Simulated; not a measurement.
How long does r²SCAN take for C2H9B3?

C2H9B3 (SMILES BCB(B)C) has 14 atoms, and is taken here as neutral and with spin multiplicity 1. A run at the r²SCAN-D4/def2-SVP level (115 basis functions) needed 2.3 s, on 2 threads of an Arm Neoverse V1. Every run below took under ten seconds.

Neighbour distances: B–C 1.56 to 1.60 Å, B–B 1.63 Å, C–H 1.09 Å, B–H 1.17 Å. Single points, computed with an electronic-structure code. Each run used 2 threads of an Arm Neoverse V1.

Method     Basis                     Energy (hartree)  Wall time  Notes
r²SCAN-D4  def2-SVP (115 functions)  −155.88737        2.3 s      no search from other starts
HF         STO-3G (34 functions)     −153.14274        0.16 s

No cost ratio is given, since the runs differ in settings.

The r²SCAN-D4/def2-SVP run was launched with:
    dft run input.yaml --threads 2 --pin off --max-ram 4350MiB --events-out events.jsonl --progress --plain --runs-dir runs

Times are wall-clock times, each measured once on a shared host, where other jobs can slow it. The program was a development build of December 2026, and later builds may differ in speed. Unless noted, its times include a search for a lower state from other starts. Results belong to these settings; their convergence is not shown here.
